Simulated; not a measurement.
# CH4F2N2 at 2 levels of theory: results, times and hardware

CH4F2N2 (SMILES [NH3+][N-]C(F)F) has 9 atoms, and is taken here as neutral and with spin multiplicity 1. A run at the r²SCAN-D4/def2-SVP level (90 basis functions) finished in 2.6 s, on 1 thread of an Arm Neoverse V1. Every run below took under ten seconds.

Neighbour distances include: C–F 1.43 Å, N–N 1.45 Å, C–N 1.33 Å, N–H 1.02 to 1.04 Å. Single points, run with an electronic-structure code. Each run used 1 thread of an Arm Neoverse V1.
- r²SCAN-D4 (def2-SVP, 90 functions; no search from other starts): 2.6 s; energy −349.18477 hartree
- HF (STO-3G, 29 functions): 0.18 s; energy −343.13562 hartree

No ratio is drawn from the two times, since the runs differ in settings.

The r²SCAN-D4/def2-SVP run was launched with `dft run input.yaml --threads 1 --pin off --max-ram 2610MiB --events-out events.jsonl --progress --plain --runs-dir runs`.

Each time is the wall time of a single run on a host shared with other jobs, which makes it rough. The times of the program are those of a development build of December 2026. Unless noted, its times include a search for a lower state from other starts. The results hold for the settings shown, and need not be converged.
